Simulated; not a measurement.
CH8AlGaSi: results and run times by method

CH8AlGaSi (SMILES [CH3][Ga]([AlH2])[SiH3]) has 12 atoms, and is taken here as neutral and with spin multiplicity 1. A run at the CCSD(T)/def2-TZVPP level (275 basis functions) took 3.8 min, on 4 threads of an Arm Neoverse V1. Every run below took under five minutes.

Neighbour distances include: Ga–Si 2.44 Å, Ga–Al 2.52 Å, Ga–C 1.98 Å, Si–H 1.49 Å. Single points, run with an electronic-structure code. Hardware for each run: 4 threads of an Arm Neoverse V1.

Method      Basis                       Energy (hartree)  Correlation energy (hartree)  HOMO–LUMO gap (eV)  Dipole (D)  Wall time  Notes
LDA         def2-TZVPP (275 functions)  −2494.01996       –                             2.64                –           1.8 s
BLYP-D4     def2-TZVPP (275 functions)  −2499.75442       –                             2.71                –           2.8 s
B97M-V      def2-TZVPP (275 functions)  −2499.20694       –                             3.04                –           13 s
r²SCAN-D4   def2-TZVPP (275 functions)  −2499.60868       –                             3.10                1.14        7.0 s      also forces
HSE06-D4    def2-TZVPP (275 functions)  −2499.14694       –                             3.71                –           4.9 s
PBE0-D4     def2-TZVPP (275 functions)  −2499.16399       –                             4.46                –           4.6 s
r²SCANh-D4  def2-TZVPP (275 functions)  −2499.59358       –                             3.72                –           7.0 s
B2PLYP      def2-TZVPP (275 functions)  −2499.05022       –                             –                   –           7.5 s      20 frozen orbitals
MP2         def2-QZVPP (526 functions)  −2497.58542       −0.89116                      –                   –           31 s       20 frozen orbitals
RPA@PBE     def2-TZVPP (275 functions)  −2497.67972       −1.11385                      –                   –           6.5 s      20 frozen orbitals
CCSD(T)     def2-TZVPP (275 functions)  −2497.33456       −0.69807                      –                   –           3.8 min    20 frozen orbitals

With matching settings and hardware, B2PLYP/def2-TZVPP took about 4.2 times as long as LDA/def2-TZVPP, RPA@PBE/def2-TZVPP about 3.6 times and CCSD(T)/def2-TZVPP about 130 times. No ratio to LDA/def2-TZVPP is drawn for r²SCAN-D4/def2-TZVPP or MP2/def2-QZVPP, since the runs differ in settings.

The CCSD(T)/def2-TZVPP run was launched with:
    dft run in.yaml --threads 4 --pin off --events-out ev --progress --plain --max-ram 10444MiB

Each time is the wall time of a single run on a shared host, where other jobs can slow it. The program was a development build of December 2026, and later builds may differ in speed. Unless noted, its times include a search for a lower state from other starts. The results hold for the settings shown, and need not be converged.
